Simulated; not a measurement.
How long does CCSD(T) take for CHBrF2?

CHBrF2 has 5 atoms, and is taken here with a charge of +1 and with spin multiplicity 2. A run at the CCSD(T)/def2-TZVPP level (155 basis functions) finished in 57 s, on 4 threads of an Arm Neoverse V1.

Neighbour distances: C–Br 1.94 Å, C–F 1.33 Å, C–H 1.09 Å. Single points, run with an electronic-structure code. Settings: unrestricted. Hardware for each run: 4 threads of an Arm Neoverse V1.

Method     Basis                       Energy (hartree)  Correlation energy (hartree)  Wall time  Notes
PBE-D4     def2-TZVPP (155 functions)  −2811.61685       –                             17 s
r²SCAN-D4  def2-TZVPP (155 functions)  −2812.11071       –                             57 s
B3LYP-D4   def2-TZVPP (155 functions)  −2812.25637       –                             8.0 s
PBE0-D4    def2-TZVPP (155 functions)  −2811.69725       –                             7.5 s
ωB97M-V    def2-TZVPP (155 functions)  −2812.02103       –                             24 s
B2PLYP     def2-TZVPP (155 functions)  −2811.70330       –                             18 s       12 frozen orbitals
MP2        def2-QZVPP (290 functions)  −2810.78100       −1.27174                      46 s       12 frozen orbitals
CCSD(T)    def2-TZVPP (155 functions)  −2810.39431       −0.94520                      57 s       12 frozen orbitals

No ratio to PBE-D4/def2-TZVPP is drawn for the higher levels, because of different settings or searches for a lower state.

The CCSD(T)/def2-TZVPP run was launched with:
    dft run in.yaml --threads 4 --pin off --events-out ev --progress --plain --max-ram 10444MiB

Each time is the wall time of a single run on a host shared with other jobs, which makes it rough. The times of the program are those of a development build of December 2026. Unless noted, its times include a search for a lower state from other starts. Results belong to these settings; their convergence is not shown here.
